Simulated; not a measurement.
# CH4FNO at 2 levels of theory: results, times and hardware

CH4FNO (SMILES F.N.[C-]#[O+]) has 8 atoms, and is taken here as neutral and with spin multiplicity 1. A run at the r²SCAN-D4/def2-SVP level (76 basis functions) finished in 2.5 s, on 1 thread of an Intel Xeon at 2.5 GHz (Skylake/Cascade Lake).

Neighbour distances: C–O 1.13 Å, F–H 0.98 Å, N–H 1.01 Å. No bond of normal length joins CO, HF and NH3, which come within 1.54 Å. Single points, computed with an electronic-structure code. Hardware for each run: 1 thread of an Intel Xeon at 2.5 GHz (Skylake/Cascade Lake).

| Method | Basis | Energy (hartree) | Wall time | Notes |
| --- | --- | --- | --- | --- |
| r²SCAN-D4 | def2-SVP (76 functions) | −269.97110 | 2.5 s | no search from other starts |
| HF | STO-3G (24 functions) | −265.25992 | 0.37 s |  |

No cost ratio is given, since the runs differ in settings.

The r²SCAN-D4/def2-SVP run was launched with `dft run input.yaml --threads 1 --pin off --max-ram 2610MiB --events-out events.jsonl --progress --plain --runs-dir runs`.

Times are wall-clock times, each measured once on a shared host, where other jobs can slow it. The times of the program are those of a development build of December 2026. Unless noted, its times include a search for a lower state from other starts. Results belong to these settings; their convergence is not shown here.
